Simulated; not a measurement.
P2S at 12 levels of theory: results, times and hardware

P2S has 3 atoms, and is taken here as neutral and with spin multiplicity 3, which need not be its ground state. A run at the CCSD(T)/def2-TZVPP level (126 basis functions) needed 4.6 s, on 4 threads of an Arm Neoverse V1, building on an earlier run. Every run below took under ten seconds.

Neighbour distances: P–S 2.08 Å, P–P 2.18 Å. Single points, run with an electronic-structure code. Settings: unrestricted. Each run used 4 threads of an Arm Neoverse V1.

Method     Basis                       Energy (hartree)  Correlation energy (hartree)  Wall time  Notes
PBE-D4     def2-TZVP (111 functions)   −1080.44560       –                             0.90 s     no search from other starts; started from an earlier run
revPBE-D4  def2-TZVP (111 functions)   −1080.73416       –                             0.95 s     no search from other starts; started from an earlier run
B97M-V     def2-TZVP (111 functions)   −1080.63760       –                             3.2 s      no search from other starts; started from an earlier run
r²SCAN-D4  def2-TZVP (111 functions)   −1080.84232       –                             2.5 s      no search from other starts; started from an earlier run
HF         def2-TZVP (111 functions)   −1079.03951       –                             0.70 s     no search from other starts; started from an earlier run
B3LYP-D4   6-31G (39 functions)        −1080.76208       –                             0.45 s     no search from other starts
BHLYP-D4   def2-TZVP (111 functions)   −1080.91195       –                             1.4 s      no search from other starts; started from an earlier run
PBE0-D4    def2-TZVP (111 functions)   −1080.52719       –                             1.2 s      started from an earlier run
PBE-QIDH   def2-TZVP (111 functions)   −1080.25390       –                             2.0 s      15 frozen orbitals; no search from other starts; started from an earlier run
MP2        def2-TZVP (111 functions)   −1079.44783       −0.40831                      0.75 s     15 frozen orbitals; no search from other starts; started from an earlier run
RPA@PBE    def2-TZVP (111 functions)   −1079.70518       −0.70737                      1.4 s      15 frozen orbitals; no search from other starts; started from an earlier run
CCSD(T)    def2-TZVPP (126 functions)  −1079.51773       −0.47797                      4.6 s      15 frozen orbitals; no search from other starts; started from an earlier run

No ratio to PBE-D4/def2-TZVP is drawn for the higher levels, because of different settings or a start from an earlier run.

The CCSD(T)/def2-TZVPP run was launched with:
    dft run in.yaml --threads 4 --pin off --events-out ev --progress --plain --max-ram 3916MiB

Times are wall-clock times, each measured once on a host shared with other jobs, which makes it rough. The times of the program are those of a development build of December 2026. Unless noted, its times include a search for a lower state from other starts. Results belong to these settings; their convergence is not shown here.
